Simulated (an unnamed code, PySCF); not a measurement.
# What LDA and CCSD(T) cost for C2H2N2

C2H2N2 (SMILES C=NC#N) has 6 atoms, and is taken here as neutral and with spin multiplicity 1. A run at the CCSD(T)/def2-TZVPP level (152 basis functions) finished in 20 s in the unnamed code, on 2 threads of an Arm Neoverse V2.

Neighbour distances: C–N 1.16 to 1.33 Å, C–H 1.09 Å. Single points, computed with the unnamed code. Hardware for each run: 2 threads of an Arm Neoverse V2.

| Method | Basis | Energy (hartree) | Correlation energy (hartree) | HOMO–LUMO gap (eV) | Dipole (D) | Wall time | Notes |
| --- | --- | --- | --- | --- | --- | --- | --- |
| LDA | def2-TZVPP (152 functions) | −185.33550 | – | 3.52 | – | 0.65 s |  |
| BLYP-D4 | def2-TZVPP (152 functions) | −186.89980 | – | 3.66 | – | 1.1 s |  |
| B97M-V | def2-TZVPP (152 functions) | −186.91713 | – | 4.30 | – | 4.6 s |  |
| r²SCAN-D4 | def2-TZVPP (152 functions) | −186.82649 | – | 4.08 | 4.46 | 2.8 s | also forces |
| HSE06-D4 | def2-TZVPP (152 functions) | −186.70319 | – | 5.28 | – | 1.6 s |  |
| PBE0-D4 | def2-TZVPP (152 functions) | −186.71280 | – | 6.07 | – | 1.5 s |  |
| r²SCANh-D4 | def2-TZVPP (152 functions) | −186.81327 | – | 4.99 | – | 2.7 s |  |
| PBE-QIDH | def2-TZVPP (152 functions) | −186.67627 | – | – | – | 2.8 s | 4 frozen orbitals |
| MP2 | def2-QZVPP (288 functions) | −186.56284 | −0.73292 | – | – | 9.0 s | 4 frozen orbitals |
| RPA@PBE | def2-TZVPP (152 functions) | −186.85224 | −1.07279 | – | – | 2.6 s | 4 frozen orbitals |
| CCSD(T) | def2-TZVPP (152 functions) | −186.55572 | −0.73349 | – | – | 20 s | 4 frozen orbitals |

At the same numerical settings on the same kind of machine, PBE-QIDH/def2-TZVPP took about 2.5 times as long as BLYP-D4/def2-TZVPP, RPA@PBE/def2-TZVPP about 2.3 times and CCSD(T)/def2-TZVPP about 18 times. No ratio to BLYP-D4/def2-TZVPP is drawn for r²SCAN-D4/def2-TZVPP or MP2/def2-QZVPP, since the runs differ in settings.

Neighbour distances: C–N 1.16 to 1.33 Å, C–H 1.09 Å. NMR calculations, run with PySCF 2.14.0 (with in-house routines). Settings: pcSseg-2 (172 functions); density fitting. Each run used 1 thread of an Arm Neoverse N1.

| Method | Mean C shielding (ppm) | Mean H shielding (ppm) | HOMO–LUMO gap (eV) |
| --- | --- | --- | --- |
| KT3 | 39.6 | 23.64 | 3.82 |
| ωB97X-D | 31.0 | 23.44 | 9.76 |

On like hardware and at like settings, ωB97X-D took about as long as KT3.

The CCSD(T)/def2-TZVPP run was launched with `dft run in.yaml --threads 2 --pin off --events-out ev --progress --plain --max-ram 4352MiB`.

Times are wall-clock times, each measured once on a host shared with other jobs, which makes it rough. The unnamed code was a development build of December 2026, and later builds may differ in speed. Unless noted, its times include a search for a lower state from other starts. Results belong to these settings; their convergence is not shown here.
